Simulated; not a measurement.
# Timings for MgSi2: BLYP, r²SCAN and more

The system is a crystal of composition MgSi2. A run at the r²SCAN level (3 atoms, 8×8×8 k mesh) finished in 6.5 s, on 2 threads of an Arm Neoverse V2. Every run below took under ten seconds.

Cell: 3 atoms, space group R-3m, edges of 5.220 Å, angles of 42.2°, 19.33 Å³ per atom. Single points with forces, stress and bands on a path, run with an electronic-structure code. Settings: an 8×8×8 k mesh; no spin polarisation. Each run used 2 threads of an Arm Neoverse V2.

| Method | Basis | Gap (eV) | Pressure (GPa) | Largest force (eV/Å) | Wall time |
| --- | --- | --- | --- | --- | --- |
| BLYP | PAW, 420 eV | none | 2.8 | 0.052 | 2.9 s |
| RPBE | PAW, 420 eV | none | 1.5 | 0.063 | 2.7 s |
| r²SCAN | PAW, 500 eV | none | −1.1 | 0.242 | 6.5 s |

No ratio to BLYP is drawn for r²SCAN, since the runs differ in settings.

The r²SCAN run was launched with `dft run input.yaml --threads 2 --pin off --max-ram 5632MiB --backend cpu --events-out ev --progress --plain --runs-dir out`.

Each time is the wall time of a single run on a host shared with other jobs, which makes it rough. The program was a development build of December 2026, and later builds may differ in speed. Results belong to these settings; their convergence is not shown here.
